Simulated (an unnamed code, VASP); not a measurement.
# Timings for CsPbCl3: PBEsol and r²SCAN

The system is a crystal of composition CsPbCl3. A relaxation of cell and atoms at the r²SCAN+rVV10 level (10 atoms, 4×4×4 k mesh) took 15 s in the unnamed code, on 4 threads of an AMD EPYC 9R45 (Zen 5).

Starting cell: 10 atoms, space group Pm-3m, edges of 7.944 Å, angles of 60°, 35.45 Å³ per atom. Relaxation of cell and atoms, computed with the unnamed code. Further output: fields on a grid. Settings: plane waves to 500 eV with PAW; a 4×4×4 k mesh; no spin polarisation. r²SCAN+rVV10 took 15 s on 4 threads of an AMD EPYC 9R45 (Zen 5). Result: relaxed volume 35.58 Å³/atom, gap 2.30 eV.

The cell is the same as at the start above. Single point with fields on a grid, computed with VASP 6.6.1. Settings: plane waves to 500 eV with PAW (Cl, Cs_sv, Pb_d); a 4×4×4 k mesh; no spin polarisation; PBEsol. Result: gap 1.84 eV, pressure 0.0 GPa.

The r²SCAN+rVV10 run was launched with `dft run input.yaml --threads 4 --pin off --max-ram 4608MiB --backend cpu --events-out ev --progress --plain --runs-dir out`.

Times are wall-clock times, each measured once on a host shared with other jobs, which makes it rough. The unnamed code was a development build of December 2026, and later builds may differ in speed. Gaps are read on the k mesh, which can miss the band edges. The results hold for the settings shown, and need not be converged.
